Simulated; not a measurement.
# What PBE and MP2 cost for C5H6

C5H6 has 11 atoms, and is taken here with a charge of +1 and with spin multiplicity 2. A run at the MP2/def2-QZVPP level (460 basis functions) needed 40 s, on 4 threads of an Intel Xeon 6975P-C (Granite Rapids). Every run below took under ten minutes.

Neighbour distances: C–C 1.21 to 1.45 Å, C–H 1.08 to 1.09 Å. Single points, computed with an electronic-structure code. Settings: unrestricted. Hardware for each run: 4 threads of an Intel Xeon 6975P-C (Granite Rapids).

| Method | Basis | Energy (hartree) | Correlation energy (hartree) | Wall time | Notes |
| --- | --- | --- | --- | --- | --- |
| PBE-D4 | def2-TZVPP | −193.55288 | – | 2.7 s |  |
| r²SCAN-D4 | def2-TZVPP | −193.69178 | – | 3.8 s |  |
| B3LYP-D4 | def2-TZVPP | −193.83005 | – | 3.2 s |  |
| PBE0-D4 | def2-TZVPP | −193.56965 | – | 3.1 s |  |
| ωB97M-V | def2-TZVPP | −193.71216 | – | 12 s |  |
| B2PLYP | def2-TZVPP | −193.62784 | – | 4.2 s | 5 frozen orbitals |
| MP2 | def2-QZVPP (460 functions) | −193.33163 | −0.77642 | 40 s | 5 frozen orbitals |
| CCSD(T) | def2-TZVPP | −193.36028 | −0.81345 | 4.9 min | 5 frozen orbitals |

No ratio to PBE-D4/def2-TZVPP is drawn for the higher levels, because of different settings or searches for a lower state.

The MP2/def2-QZVPP run was launched with `dft run input.yaml --threads 4 --pin off --max-ram 10240MiB --backend cpu --events-out ev --progress --plain --runs-dir out`.

Times are wall-clock times, each measured once on a shared host, where other jobs can slow it. The program was a development build of December 2026, and later builds may differ in speed. Unless noted, its times include a search for a lower state from other starts. The results hold for the settings shown, and need not be converged.
